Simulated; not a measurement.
Si2N2H10F2 at 10 levels of theory: results, times and hardware

Si2N2H10F2 has 16 atoms, and is taken here as neutral and with spin multiplicity 1. A run at the CCSD(T)/def2-TZVPP level needed 3.5 min, on 8 threads of an Intel Xeon 6975P-C (Granite Rapids).

Neighbour distances: Si–F 1.67 to 1.79 Å, Si–N 1.78 to 1.86 Å, Si–H 1.49 to 1.53 Å, N–H 1.02 to 1.22 Å. No bond of normal length joins Si2NH6F2 and NH4, which come within 1.40 Å. The geometry comes from a search for a transition state. Single points, computed with an electronic-structure code. Settings: def2-TZVPP. Each one ran with 8 threads of an Intel Xeon 6975P-C (Granite Rapids).

Method     Energy (hartree)  Dipole (D)  Wall time  Notes
LDA        −889.92977        5.78        1.3 s      also forces
PBE-D4     −893.84838        5.83        1.7 s      also forces
B97M-V     −894.23491        6.03        4.6 s      also forces
r²SCAN-D4  −894.28494        5.95        2.5 s      also forces
B3LYP-D4   −894.54933        5.91        3.1 s      also forces
PBE0-D4    −893.91500        5.93        3.0 s      also forces
ωB97M-V    −894.32215        5.97        6.1 s      also forces
PBE-QIDH   −893.70526        –           4.3 s
MP2        −892.98193        –           3.0 s
CCSD(T)    −893.07433        –           3.5 min

On like hardware and at like settings, r²SCAN-D4 took about 1.5 times as long as PBE-D4, and ωB97M-V about 3.6 times. No ratio to PBE-D4 is drawn for PBE-QIDH, MP2 or CCSD(T), since the runs differ in settings.

The CCSD(T) run was launched with:
    dft run input.yaml --threads 8 --pin off --max-ram 18432MiB --backend cpu --events-out ev --progress --plain --runs-dir out

Each time is the wall time of a single run on a shared host, where other jobs can slow it. The program was a development build of December 2026, and later builds may differ in speed. Unless noted, its times include a search for a lower state from other starts. Results belong to these settings; their convergence is not shown here.
